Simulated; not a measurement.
CH5BrHfO2 at 11 levels of theory: results, times and hardware

CH5BrHfO2 (SMILES [CH3][Hf]([OH])([OH])[Br]) has 10 atoms, and is taken here as neutral and with spin multiplicity 1. A run at the CCSD(T)/def2-TZVPP level (267 basis functions) took 7.0 s, on one NVIDIA H100 GPU and 2 threads of an AMD EPYC 7R13 (Zen 3). Every run below took under a minute.

Neighbour distances include: Hf–Br 2.53 Å, Hf–O 1.91 Å, Hf–C 2.21 Å, O–H 0.95 Å. Single points, run with an electronic-structure code. Settings: def2-TZVPP (267 functions); core potential.

Method        Energy (hartree)  Correlation energy (hartree)  HOMO–LUMO gap (eV)  Dipole (D)  Wall time  Hardware                                            Notes
LDA           −2808.91715       –                             4.90                –           4.3 s      2 threads, AMD EPYC 7R13 (Zen 3)
BLYP-D4       −2814.02650       –                             4.98                –           6.5 s      2 threads, AMD EPYC 7R13 (Zen 3)
B97M-V        −2813.55610       –                             5.61                –           23 s       2 threads, AMD EPYC 7R13 (Zen 3)
r²SCAN-D4     −2813.97020       –                             5.53                3.53        12 s       2 threads, AMD EPYC 7R13 (Zen 3)                    also forces
CAM-B3LYP-D4  −2814.07696       –                             9.58                –           10 s       2 threads, AMD EPYC 7R13 (Zen 3)
HSE06-D4      −2813.53139       –                             6.43                –           9.5 s      2 threads, AMD EPYC 7R13 (Zen 3)
PBE0-D4       −2813.53787       –                             7.21                –           8.0 s      2 threads, AMD EPYC 7R13 (Zen 3)
PBE-QIDH      −2813.12156       –                             –                   –           13 s       2 threads, AMD EPYC 7R13 (Zen 3)                    12 frozen orbitals
MP2           −2811.98790       −1.26135                      –                   –           39 s       2 threads, AMD EPYC 7R13 (Zen 3)                    12 frozen orbitals; also forces
RPA@PBE       −2812.56828       −1.91780                      –                   –           22 s       2 threads, AMD EPYC 7R13 (Zen 3)                    12 frozen orbitals
CCSD(T)       −2812.05161       −1.32506                      –                   –           7.0 s      1 × NVIDIA H100 + 2 threads, AMD EPYC 7R13 (Zen 3)  12 frozen orbitals

No ratio to LDA is drawn for the higher levels, because of different hardware or settings or possibly different loads on the hosts. MP2 gives 95 % of the correlation energy of CCSD(T).

The CCSD(T) run was launched with:
    dft run in.yaml --threads 2 --pin off --events-out ev --progress --plain --max-ram 22528MiB --backend cuda --devices 0, --max-vram 18GiB

Each time is the wall time of a single run on a shared host, where other jobs can slow it. Other jobs may have used the GPU too. The program was a development build of December 2026, and later builds may differ in speed. Unless noted, its times include a search for a lower state from other starts. Results belong to these settings; their convergence is not shown here.
